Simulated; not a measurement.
# SiHOBr at 6 levels of theory: results, times and hardware

SiHOBr has 4 atoms, and is taken here as neutral and with spin multiplicity 1. A run at the CCSD(T)/def2-TZVPP level (135 basis functions) needed 21 s, on 2 threads of an Arm Neoverse V2.

Neighbour distances: Si–Br 2.25 Å, O–Br 1.68 Å, Si–H 1.53 Å. Single points, computed with an electronic-structure code. Settings: def2-TZVPP (135 functions). Each run used 2 threads of an Arm Neoverse V2.

| Method | Energy (hartree) | Correlation energy (hartree) | HOMO–LUMO gap (eV) | Wall time | Notes |
| --- | --- | --- | --- | --- | --- |
| PBE-D4 | −2938.77484 | – | – | 1.3 s |  |
| r²SCAN-D4 | −2939.29037 | – | – | 3.0 s |  |
| B3LYP-D4 | −2939.42173 | – | – | 1.9 s |  |
| PBE0-D4 | −2938.86917 | – | 3.61 | 1.7 s |  |
| ωB97M-V | −2939.17989 | – | – | 6.5 s |  |
| CCSD(T) | −2937.33644 | −0.67130 | – | 21 s | 15 frozen orbitals |

At the same numerical settings on the same kind of machine, r²SCAN-D4 took about 2.3 times as long as PBE-D4, ωB97M-V about 5.0 times and CCSD(T) about 16 times.

The CCSD(T) run was launched with `dft run in.yaml --threads 2 --pin off --events-out ev --progress --plain --max-ram 4352MiB`.

Times are wall-clock times, each measured once on a shared host, where other jobs can slow it. The program was a development build of December 2026, and later builds may differ in speed. Unless noted, its times include a search for a lower state from other starts. Results belong to these settings; their convergence is not shown here.
